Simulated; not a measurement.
# WAl14O24: results and run times by method

The system is a supercell of composition WAl14O24 with a charge of +1 per cell. A run at the HSE06 level (39 atoms, 1×1×1 shifted k mesh) needed 2.6 min, on 8 threads of an Intel Xeon Platinum 8259CL (Cascade Lake), building on an earlier run. Every run below took under five minutes.

Cell: 39 atoms, edges of 5.181, 10.361 and 10.361 Å, angles of 55.3°, 8.98 Å³ per atom. Single points with forces, run with an electronic-structure code. Settings: a 1×1×1 shifted k mesh; spin-polarised; total moment held. Each one ran with 8 threads of an Intel Xeon Platinum 8259CL (Cascade Lake).

| Method | Basis | Gap (eV) | Largest force (eV/Å) | Net moment (μB) | Wall time | Notes |
| --- | --- | --- | --- | --- | --- | --- |
| PBE | PAW (an earlier set), 550 eV | 0.29 | 0.009 | 1.00 | 8.2 s |  |
| r²SCAN | PAW (an earlier set), 500 eV | 0.34 | 0.408 | 1.00 | 16 s |  |
| HSE06 | PAW (an earlier set), 420 eV | 0.81 | 0.811 | 1.00 | 2.6 min | started from an earlier run; also populations, field gradients and analysis of states |

No ratio to PBE is drawn for r²SCAN or HSE06, since the runs differ in settings. At one k point in this cell, the results of HSE06 may be off.

The HSE06 run was launched with `dft run input.yaml --threads 8 --pin off --max-ram 19783MiB --backend cpu --events-out ev --progress --plain --runs-dir out`.

Each time is the wall time of a single run on a shared host, where other jobs can slow it. The program was a development build of December 2026, and later builds may differ in speed. With spin, its times can include a search for a lower state. Gaps lie between the cell's highest filled and lowest empty level on the k mesh. The 1×1×1 mesh is coarse, and a denser one would cost more. The results hold for the settings shown, and need not be converged.
